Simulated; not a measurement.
# C4HFN2Se: results and run times by method

C4HFN2Se (SMILES N#Cc1c[se]c(F)n1) has 9 atoms, and is taken here as neutral and with spin multiplicity 1. A run at the CCSD(T)/def2-SVP level (135 basis functions) finished in 33 s, on 4 threads of an Arm Neoverse V1. Every run below took under a minute.

Neighbour distances include: C–Se 1.85 to 1.88 Å, C–F 1.31 Å, C–N 1.16 to 1.38 Å, C–C 1.37 to 1.43 Å. Single points, run with an electronic-structure code. Each one ran with 4 threads of an Arm Neoverse V1.

| Method | Basis | Energy (hartree) | Correlation energy (hartree) | Wall time | Notes |
| --- | --- | --- | --- | --- | --- |
| MP2 | def2-TZVPP (279 functions) | −2761.83384 | −1.50797 | 8.7 s | 16 frozen orbitals |
| CCSD(T) | def2-SVP (135 functions) | −2760.89596 | −1.29614 | 33 s | 16 frozen orbitals |

No cost ratio is given, since the runs differ in settings.

Another geometry was used too. Neighbour distances include: C–Se 1.85 to 1.90 Å, C–F 1.31 Å, C–N 1.15 to 1.36 Å, C–C 1.37 to 1.41 Å. Single point, run with an electronic-structure code. Settings: def2-SVP (135 functions); no search from other starts. r²SCAN-D4 took 2.1 s on 4 threads of an Arm Neoverse V1. Result: energy −2763.12501 hartree.

The CCSD(T)/def2-SVP run was launched with `dft run input.yaml --threads 4 --pin off --max-ram 7830MiB --events-out events.jsonl --progress --plain --runs-dir runs`.

Each time is the wall time of a single run on a shared host, where other jobs can slow it. The times of the program are those of a development build of December 2026. Unless noted, its times include a search for a lower state from other starts. The results hold for the settings shown, and need not be converged.
